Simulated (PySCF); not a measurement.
C2H2BeFO: results and run times by method

C2H2BeFO has 7 atoms, and is taken here with a charge of +1 and with spin multiplicity 1. A run at the ωB97X-D3(BJ)/ma-def2-TZVP level (175 basis functions) took 15 s in PySCF, on 1 thread of an Intel Xeon at 2.7 GHz.

Neighbour distances include: C–F 1.31 Å, C–O 1.36 Å, Be–O 1.35 Å, C–C 1.33 Å. Single points, run with PySCF 2.14.0 (with in-house routines). Settings: density fitting. Each run used 1 thread of an Intel Xeon at 2.7 GHz.

Method        Basis                         Energy (hartree)  HOMO–LUMO gap (eV)  Wall time
BP86-D3(BJ)   def2-SV(P) (69 functions)     −266.66590        0.12                36 s
ωB97X-D3(BJ)  ma-def2-TZVP (175 functions)  −267.04632        5.61                15 s

No cost ratio is given, since the runs differ in settings.

Times are wall-clock times, each measured once on a host shared with other jobs, which makes it rough. The results hold for the settings shown, and need not be converged.
